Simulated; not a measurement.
The cost of calculations on Hf30PO64

The system is a supercell of composition Hf30PO64 with a charge of −1 per cell. A run at the HSE06 level (95 atoms, 1×1×1 k mesh) needed 94 s, on one NVIDIA H100 GPU and 4 threads of an AMD EPYC 7R13 (Zen 3), building on an earlier run. Every run below took under five minutes.

Cell: 95 atoms, edges of 10.589, 11.438 and 10.203 Å, angles of 90°, 90° and 62.4°, 11.53 Å³ per atom. Single points with forces, computed with an electronic-structure code. Settings: a 1×1×1 k mesh; spin-polarised; total moment held. Each run used one NVIDIA H100 GPU and 4 threads of an AMD EPYC 7R13 (Zen 3).

Method  Basis                         Gap (eV)  Largest force (eV/Å)  Net moment (μB)  Wall time  Notes
PBE     PAW (an earlier set), 420 eV  0.33      0.025                 2.00             4.2 s      started from an earlier run
r²SCAN  PAW (an earlier set), 500 eV  0.68      0.601                 2.00             8.8 s
HSE06   PAW (an earlier set), 420 eV  1.71      1.230                 2.00             94 s       started from an earlier run; also populations, field gradients and analysis of states

No ratio to PBE is drawn for r²SCAN or HSE06, since the runs differ in settings. From PBE to HSE06 the gap goes from 0.33 to 1.71 eV.

Times are wall-clock times, each measured once on a host shared with other jobs, which makes it rough. Other jobs may have used the GPU too. The program was a development build of December 2026, and later builds may differ in speed. With spin, its times can include a search for a lower state. Gaps lie between the cell's highest filled and lowest empty level on the k mesh. The results hold for the settings shown, and need not be converged.
